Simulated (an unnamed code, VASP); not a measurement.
# PtTl2S3: results and run times by method

The system is a crystal of composition PtTl2S3. A relaxation of cell and atoms at the r²SCAN+rVV10 level (6 atoms, 8×8×8 k mesh) took 2.6 min in the unnamed code, on 2 threads of an Arm Neoverse V2.

Starting cell: 6 atoms, space group Immm, edges of 7.075 Å, angles of 149.8°, 133.7° and 56.2°, 21.30 Å³ per atom. Relaxation of cell and atoms, run with the unnamed code. Settings: plane waves to 500 eV with PAW; an 8×8×8 k mesh; no spin polarisation. r²SCAN+rVV10 took 2.6 min on 2 threads of an Arm Neoverse V2. Result: relaxed volume 21.94 Å³/atom, no gap.

The cell is the same as at the start above. Single point with forces and stress, run with VASP 6.6.1. Settings: plane waves to 500 eV with PAW (Pt, S, Tl_d); a 6×6×6 k mesh; no spin polarisation; PBEsol. Result: no gap, pressure −0.1 GPa, largest force 0.015 eV/Å.

The r²SCAN+rVV10 run was launched with `dft run input.yaml --threads 2 --pin off --max-ram 2211MiB --backend cpu --events-out ev --progress --plain --runs-dir out`.

Times are wall-clock times, each measured once on a shared host, where other jobs can slow it. The times of the unnamed code are those of a development build of December 2026. Results belong to these settings; their convergence is not shown here.
